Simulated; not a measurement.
What HF and r²SCAN cost for Al2H2Cl2F2

Al2H2Cl2F2 (SMILES [F][AlH-]([F])[Cl+][AlH-]=[Cl+]) has 8 atoms, and is taken here as neutral and with spin multiplicity 1. A run at the r²SCAN-D4/def2-SVP level (110 basis functions) took 1.8 s, on 2 threads of an Arm Neoverse V2.

Neighbour distances: Al–Cl 2.01 to 2.25 Å, Al–F 1.66 Å, Al–H 1.51 to 1.52 Å. Single points, computed with an electronic-structure code. Each run used 2 threads of an Arm Neoverse V2.

Method     Basis                     Energy (hartree)  HOMO–LUMO gap (eV)  Wall time  Notes
r²SCAN-D4  def2-SVP (110 functions)  −1605.61432       4.92                1.8 s      no search from other starts
HF         STO-3G (48 functions)     −1584.67841       –                   0.20 s

No ratio is drawn from the two times, since the runs differ in settings.

The r²SCAN-D4/def2-SVP run was launched with:
    dft run input.yaml --threads 2 --pin off --max-ram 5220MiB --events-out events.jsonl --progress --plain --runs-dir runs

Times are wall-clock times, each measured once on a shared host, where other jobs can slow it. The times of the program are those of a development build of December 2026. Unless noted, its times include a search for a lower state from other starts. Results belong to these settings; their convergence is not shown here.
